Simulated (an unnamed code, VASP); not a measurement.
# LuP5: results and run times by method

The system is a crystal of composition LuP5. A relaxation of cell and atoms at the r²SCAN+rVV10 level (6 atoms, 6×6×6 k mesh) needed 4.8 min in the unnamed code, on 2 threads of an Arm Neoverse V1.

Starting cell: 6 atoms, space group Amm2, edges of 3.509, 6.991 and 6.991 Å, angles of 35.8°, 90° and 90°, 16.73 Å³ per atom. Relaxation of cell and atoms, computed with the unnamed code. Settings: plane waves to 500 eV with PAW; a 6×6×6 k mesh; no spin polarisation. r²SCAN+rVV10 took 4.8 min on 2 threads of an Arm Neoverse V1. Result: relaxed volume 18.17 Å³/atom, no gap.

The cell is the same as at the start above. Single point with forces and stress, computed with VASP 6.6.1. Settings: plane waves to 600 eV with PAW (Lu, P); a 4×8×8 k mesh; no spin polarisation; PBEsol. Result: no gap, pressure 0.1 GPa, largest force 0.040 eV/Å.

The r²SCAN+rVV10 run was launched with `dft run input.yaml --threads 2 --pin off --max-ram 2211MiB --backend cpu --events-out ev --progress --plain --runs-dir out`.

Each time is the wall time of a single run on a shared host, where other jobs can slow it. The unnamed code was a development build of December 2026, and later builds may differ in speed. Results belong to these settings; their convergence is not shown here.
